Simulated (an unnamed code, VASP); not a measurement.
# The cost of calculations on CoSn

The system is a crystal of composition CoSn. A relaxation of cell and atoms at the r²SCAN level (4 atoms, 12×12×8 k mesh) finished in 3.4 min in the unnamed code, on 2 threads of a virtual AMD Turin (Zen 5).

Starting cell: 4 atoms, space group P6_3/mmc, edges of 4.077, 4.077 and 4.937 Å, angles of 90°, 90° and 120°, 17.76 Å³ per atom. Relaxation of cell and atoms, computed with the unnamed code. Further output: populations. Settings: plane waves to 500 eV with PAW; a 12×12×8 k mesh; spin-polarised. r²SCAN took 3.4 min on 2 threads of a virtual AMD Turin (Zen 5). Result: relaxed volume 17.27 Å³/atom, no gap, net moment 2.11 μB.

Starting cell: 4 atoms, space group P6_3/mmc, edges of 4.389, 4.389 and 5.029 Å, angles of 90°, 90° and 120°, 20.97 Å³ per atom. Relaxation of cell and atoms, computed with VASP 6.6.1. Settings: plane waves to 600 eV with PAW (Co, Sn_d); a 12×12×10 k mesh; no spin polarisation; PBE, with 1 MPI rank on an AMD EPYC 9R45 (Zen 5). Result: relaxed volume 21.04 Å³/atom, no gap.

The r²SCAN run was launched with `dft run input.yaml --threads 2 --pin off --max-ram 5120MiB --backend cpu --events-out ev --progress --plain --runs-dir out`.

Times are wall-clock times, each measured once on a host shared with other jobs, which makes it rough. The times of the unnamed code are those of a development build of December 2026. With spin, its times can include a search for a lower state. Some runs may not have reached the lowest state. The results hold for the settings shown, and need not be converged.
